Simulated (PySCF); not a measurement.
Timings for C5H3FN2S: KT2 and PBE0

C5H3FN2S (SMILES C=C(F)SC(C#N)C#N) has 12 atoms, and is taken here as neutral and with spin multiplicity 1. A TDDFT calculation at the PBE0/def2-SVPD level (214 basis functions) took 39 s in PySCF, on 1 thread of an Intel Xeon Platinum 8488C (Sapphire Rapids). Every run below took under a minute.

Neighbour distances include: C–S 1.78 to 1.86 Å, C–F 1.34 Å, C–N 1.14 Å, C–C 1.32 to 1.44 Å. TDDFT calculations with polarisability, run with PySCF 2.14.0 (with in-house routines). Settings: def2-SVPD (214 functions); density fitting. Each one ran with 1 thread of an Intel Xeon Platinum 8488C (Sapphire Rapids).

Method  Lowest singlet excitation (eV)  HOMO–LUMO gap (eV)  Wall time  Notes
KT2     3.53                            3.38                42 s       6 singlets and 5 triplets; Tamm–Dancoff
PBE0    4.15                            5.56                39 s       6 singlets and 2 triplets

No ratio is drawn from the two times, since the runs differ in settings.

Each time is the wall time of a single run on a host shared with other jobs, which makes it rough. The results hold for the settings shown, and need not be converged.
